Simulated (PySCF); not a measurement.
# The cost of calculations on C6H7F

C6H7F (SMILES C=C1C(F)=C1CC) has 14 atoms, and is taken here as neutral and with spin multiplicity 1. An NMR calculation at the PBE0/pcSseg-1 level (154 basis functions) needed 13 s in PySCF, on 1 thread of an Arm Neoverse V2. Every run below took under a minute.

Neighbour distances: C–F 1.32 Å, C–C 1.31 to 1.53 Å, C–H 1.08 to 1.09 Å. NMR calculations, computed with PySCF 2.14.0 (with in-house routines). Settings: density fitting. Hardware for each run: 1 thread of an Arm Neoverse V2.

| Method | Basis | Mean C shielding (ppm) | Mean H shielding (ppm) | HOMO–LUMO gap (eV) | Wall time | Notes |
| --- | --- | --- | --- | --- | --- | --- |
| KT2 | 6-31G (77 functions) | 124.6 | 30.64 | 4.05 | 10 s |  |
| PW91 | 6-31++G** (168 functions) | 115.7 | 29.49 | 3.88 | 16 s |  |
| PBE0 | pcSseg-1 (154 functions) | 102.6 | 29.41 | 6.14 | 13 s | also field gradients |

No ratio to KT2/6-31G is drawn for PBE0/pcSseg-1, since the runs differ in settings.

Times are wall-clock times, each measured once on a shared host, where other jobs can slow it. Results belong to these settings; their convergence is not shown here.
